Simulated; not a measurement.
# Timings for CH6BeSeSi: HF and r²SCAN

CH6BeSeSi (SMILES C[SiH+][BeH-][SeH]) has 10 atoms, and is taken here as neutral and with spin multiplicity 1. A run at the r²SCAN-D4/def2-SVP level (103 basis functions) needed 2.2 s, on 2 threads of an Arm Neoverse V1.

Neighbour distances include: Be–Se 2.15 Å, Si–C 1.91 Å, Be–Si 2.22 Å, Se–H 1.40 Å. Single points, computed with an electronic-structure code. Hardware for each run: 2 threads of an Arm Neoverse V1.

| Method | Basis | Energy (hartree) | Wall time | Notes |
| --- | --- | --- | --- | --- |
| r²SCAN-D4 | def2-SVP (103 functions) | −2746.97261 | 2.2 s | no search from other starts |
| HF | STO-3G (43 functions) | −2714.51040 | 0.20 s |  |

No ratio is drawn from the two times, since the runs differ in settings.

The r²SCAN-D4/def2-SVP run was launched with `dft run input.yaml --threads 2 --pin off --max-ram 4350MiB --events-out events.jsonl --progress --plain --runs-dir runs`.

Times are wall-clock times, each measured once on a host shared with other jobs, which makes it rough. The program was a development build of December 2026, and later builds may differ in speed. Unless noted, its times include a search for a lower state from other starts. The results hold for the settings shown, and need not be converged.
